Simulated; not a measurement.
# The cost of calculations on AlSbH2F

AlSbH2F has 5 atoms, and is taken here as neutral and with spin multiplicity 2. A run at the MP2/def2-TZVP level (130 basis functions) needed 6.0 s, on 1 thread of an Arm Neoverse V1.

Neighbour distances: Al–Sb 2.65 Å, Al–F 1.67 Å, Sb–H 1.73 Å, Al–H 1.58 Å. Single points, computed with an electronic-structure code. Settings: def2-TZVP (130 functions); unrestricted; core potential. Each run used 1 thread of an Arm Neoverse V1.

| Method | Energy (hartree) | Correlation energy (hartree) | Wall time | Notes |
| --- | --- | --- | --- | --- |
| PBE | −583.60352 | – | 6.3 s |  |
| HF | −581.91643 | – | 6.9 s |  |
| B3LYP | −583.95258 | – | 7.2 s |  |
| ωB97M-V | −583.76023 | – | 31 s |  |
| MP2 | −582.56299 | −0.64655 | 6.0 s | 10 frozen orbitals |

No ratio to PBE is drawn for B3LYP, ωB97M-V or MP2, because of different settings or searches for a lower state.

The MP2 run was launched with `dft run input.yaml --threads 1 --pin off --max-ram 3480MiB --events-out events.jsonl --progress --plain --runs-dir runs`.

Each time is the wall time of a single run on a host shared with other jobs, which makes it rough. The program was a development build of December 2026, and later builds may differ in speed. Unless noted, its times include a search for a lower state from other starts. Results belong to these settings; their convergence is not shown here.
